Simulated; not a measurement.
The cost of calculations on Li2MgBr4

The system is a crystal of composition Li2MgBr4. A relaxation of cell and atoms at the r²SCAN+rVV10 level (7 atoms, 4×4×6 k mesh) took 72 s, on 2 threads of an AMD EPYC 7R13 (Zen 3). Every run below took under five minutes.

Starting cell: 7 atoms, space group P4/mmm, edges of 7.103, 7.103 and 3.708 Å, angles of 90°, 26.73 Å³ per atom. Relaxation of cell and atoms, computed with an electronic-structure code. Settings: plane waves to 500 eV with PAW; a 4×4×6 k mesh; no spin polarisation. r²SCAN+rVV10 took 72 s on 2 threads of an AMD EPYC 7R13 (Zen 3). Result: relaxed volume 27.19 Å³/atom, gap 3.09 eV.

Starting cell: 7 atoms, space group P4/mmm, edges of 6.563, 6.563 and 3.809 Å, angles of 90°, 23.44 Å³ per atom. Relaxation of cell and atoms, computed with an electronic-structure code. Settings: plane waves to 420 eV with PAW; a 4×4×6 k mesh; no spin polarisation. PBEsol took 19 s on 2 threads of an AMD EPYC 7R13 (Zen 3). Result: relaxed volume 26.73 Å³/atom, gap 2.46 eV.

The r²SCAN+rVV10 run was launched with:
    dft run input.yaml --threads 2 --pin off --max-ram 29491MiB --backend cpu --events-out ev --progress --plain --runs-dir out

Each time is the wall time of a single run on a host shared with other jobs, which makes it rough. The program was a development build of December 2026, and later builds may differ in speed. Gaps are read on the k mesh, which can miss the band edges. The results hold for the settings shown, and need not be converged.
